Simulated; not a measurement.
# The cost of calculations on C2HNS

C2HNS has 5 atoms, and is taken here as neutral and with spin multiplicity 1. A run at the CCSD(T)/def2-TZVPP level (149 basis functions) took 20 s, on 2 threads of an Arm Neoverse V1. Every run below took under a minute.

Neighbour distances: C–S 1.62 Å, C–N 1.16 Å, C–C 1.38 Å, S–H 1.37 Å. Single points, computed with an electronic-structure code. Settings: def2-TZVPP (149 functions). Each run used 2 threads of an Arm Neoverse V1.
- PBE-D4: 1.4 s; energy −529.38549 hartree
- r²SCAN-D4: 3.1 s; energy −529.60363 hartree
- B3LYP-D4: 1.8 s; energy −529.73023 hartree
- PBE0-D4: 1.9 s; energy −529.40809 hartree, HOMO–LUMO gap 3.73 eV
- ωB97M-V: 5.5 s; energy −529.64277 hartree
- CCSD(T) (8 frozen orbitals): 20 s; energy −528.95681 hartree, correlation energy −0.70725 hartree

At the same numerical settings on the same kind of machine, r²SCAN-D4 took about 2.3 times as long as PBE-D4, ωB97M-V about 4.1 times and CCSD(T) about 15 times.

The CCSD(T) run was launched with `dft run in.yaml --threads 2 --pin off --events-out ev --progress --plain --max-ram 4352MiB`.

Times are wall-clock times, each measured once on a host shared with other jobs, which makes it rough. The program was a development build of December 2026, and later builds may differ in speed. Unless noted, its times include a search for a lower state from other starts. Results belong to these settings; their convergence is not shown here.
